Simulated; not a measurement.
YSi6 at 9 levels of theory: results, times and hardware

YSi6 has 7 atoms, and is taken here as neutral and with spin multiplicity 2. A run at the CCSD(T)/def2-SVP level (139 basis functions) took 73 s, on 4 threads of an Intel Xeon Platinum 8259CL (Cascade Lake), building on an earlier run.

Neighbour distances: Y–Si 2.74 to 3.54 Å, Si–Si 2.37 to 2.64 Å. Single points, run with an electronic-structure code. Settings: unrestricted; no search from other starts. Each one ran with 4 threads of an Intel Xeon Platinum 8259CL (Cascade Lake).

Method     Basis                      Energy (hartree)  Correlation energy (hartree)  Dipole (D)  Wall time  Notes
BLYP-D4    def2-TZVP (262 functions)  −1775.29818       –                             –           12 s       core potential; started from an earlier run
PBE-D4     def2-TZVP (262 functions)  −1774.49073       –                             –           13 s       core potential; started from an earlier run
r²SCAN-D4  def2-TZVP (262 functions)  −1775.17928       –                             7.40        35 s       core potential; started from an earlier run; also forces
HF         STO-3G (81 functions)      −5011.00583       –                             –           6.0 s
BHLYP-D4   def2-TZVP (262 functions)  −1775.20268       –                             –           49 s       core potential; started from an earlier run
PBE0-D4    def2-TZVP (262 functions)  −1774.60267       –                             –           37 s       core potential; started from an earlier run
MP2        def2-TZVP (262 functions)  −1772.35498       −0.96278                      –           30 s       30 frozen orbitals; core potential; started from an earlier run
RPA@PBE    def2-TZVP (262 functions)  −1772.79849       −1.49857                      –           16 s       30 frozen orbitals; core potential; started from an earlier run
CCSD(T)    def2-SVP (139 functions)   −1771.62371       −0.84309                      –           73 s       30 frozen orbitals; core potential; started from an earlier run

No ratio to PBE-D4/def2-TZVP is drawn for the higher levels, because of different settings or a start from an earlier run. ⟨S²⟩ of the unrestricted determinant reaches 0.99, against 0.75 for a pure spin state.

The CCSD(T)/def2-SVP run was launched with:
    dft run in.yaml --threads 4 --pin off --events-out ev --progress --plain --max-ram 8704MiB

Each time is the wall time of a single run on a host shared with other jobs, which makes it rough. The program was a development build of December 2026, and later builds may differ in speed. The results hold for the settings shown, and need not be converged.
